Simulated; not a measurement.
# Timings for VSb2: PBE, r²SCANh and more

The system is a crystal of composition VSb2. A run at the r²SCANh level (6 atoms, 4×4×4 k mesh) needed 3.3 min, on 4 threads of an Arm Neoverse V1.

Starting cell: 6 atoms, space group I4/mcm, edges of 5.424 Å, angles of 105.7°, 105.7° and 117.4°, 20.18 Å³ per atom. Relaxations of cell and atoms, computed with an electronic-structure code.

| Method | Basis | k mesh | Relaxed volume (Å³/atom) | Gap (eV) | Net moment (μB) | Wall time | Hardware | Notes |
| --- | --- | --- | --- | --- | --- | --- | --- | --- |
| PBE | PAW, 420 eV | 10×10×10 | 20.35 | none | – | 5.4 min | 1 thread, Arm Neoverse N1 | no spin polarisation |
| PBEsol | PAW, 420 eV | 8×8×8 | 19.49 | none | 0.00 | 6.1 min | 1 thread, Arm Neoverse V2 | spin-polarised; also populations |
| r²SCAN | PAW, 500 eV | 8×8×8 | 20.13 | none | 1.02 | 4.9 min | 1 thread, Intel Xeon 6975P-C (Granite Rapids) | spin-polarised; also populations |

No ratio to PBE is drawn for r²SCAN, since the runs differ in hardware and settings.

Another cell: 6 atoms, space group I4/mcm, edges of 5.431 Å, angles of 105.2°, 105.2° and 118.3°, 20.18 Å³ per atom. Single point with forces, stress, DOS, populations and fields on a grid, run with an electronic-structure code. Settings: plane waves to 500 eV with PAW; a 4×4×4 k mesh; spin-polarised. r²SCANh took 3.3 min on 4 threads of an Arm Neoverse V1. Result: no gap, pressure −1.9 GPa, largest force 0.152 eV/Å, net moment 0.78 μB.

The r²SCANh run was launched with `dft run input.yaml --threads 4 --pin off --max-ram 8192MiB --backend cpu --events-out ev --progress --plain --runs-dir out`.

Each time is the wall time of a single run on a host shared with other jobs, which makes it rough. The times of the program are those of a development build of December 2026. With spin, its times can include a search for a lower state. Some runs may not have reached the lowest state. The results hold for the settings shown, and need not be converged.
